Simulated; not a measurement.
# What PBE and CCSD(T) cost for C8H16O

C8H16O (SMILES CCCCC(C=O)CC) has 25 atoms, and is taken here as neutral and with spin multiplicity 1. A run at the CCSD(T)/def2-TZVPP level (503 basis functions) finished in 51 s, on one NVIDIA H100 GPU and 4 threads of an AMD EPYC 7R13 (Zen 3). Every run below took under a minute.

Neighbour distances: C–O 1.20 Å, C–C 1.51 to 1.54 Å, C–H 1.09 to 1.11 Å. Single points, computed with an electronic-structure code. Each one ran with one NVIDIA H100 GPU and 4 threads of an AMD EPYC 7R13 (Zen 3).

| Method | Basis | Energy (hartree) | Correlation energy (hartree) | HOMO–LUMO gap (eV) | Dipole (D) | Wall time | Notes |
| --- | --- | --- | --- | --- | --- | --- | --- |
| PBE-D4 | def2-TZVPP (503 functions) | −389.34689 | – | 3.75 | 2.78 | 10 s | also forces |
| r²SCAN-D4 | def2-TZVPP (503 functions) | −389.62289 | – | 4.28 | 2.89 | 9.0 s | also forces |
| PBE0-D4 | def2-TZVPP (503 functions) | −389.40057 | – | 6.50 | – | 8.5 s |  |
| ωB97M-V | def2-TZVPP (503 functions) | −389.65709 | – | 11.15 | 2.92 | 11 s | also forces |
| ωB97X-V | def2-TZVPP (503 functions) | −389.74725 | – | 11.34 | – | 11 s |  |
| B2PLYP | def2-TZVPP (503 functions) | −389.50121 | – | – | – | 8.5 s | 9 frozen orbitals |
| MP2 | def2-QZVPP (993 functions) | −389.00335 | −1.71862 | – | – | 16 s | 9 frozen orbitals |
| CCSD(T) | def2-TZVPP (503 functions) | −389.03110 | −1.76430 | – | – | 51 s | 9 frozen orbitals |

No ratio to PBE-D4/def2-TZVPP is drawn for the higher levels, because of different settings or a GPU on a shared host.

The CCSD(T)/def2-TZVPP run was launched with `dft run in.yaml --threads 4 --pin off --events-out ev --progress --plain --max-ram 66560MiB --backend cuda --devices 0, --max-vram 37GiB`.

Each time is the wall time of a single run on a host shared with other jobs, which makes it rough. Other jobs may have used the GPU too. The times of the program are those of a development build of December 2026. Unless noted, its times include a search for a lower state from other starts. The results hold for the settings shown, and need not be converged.
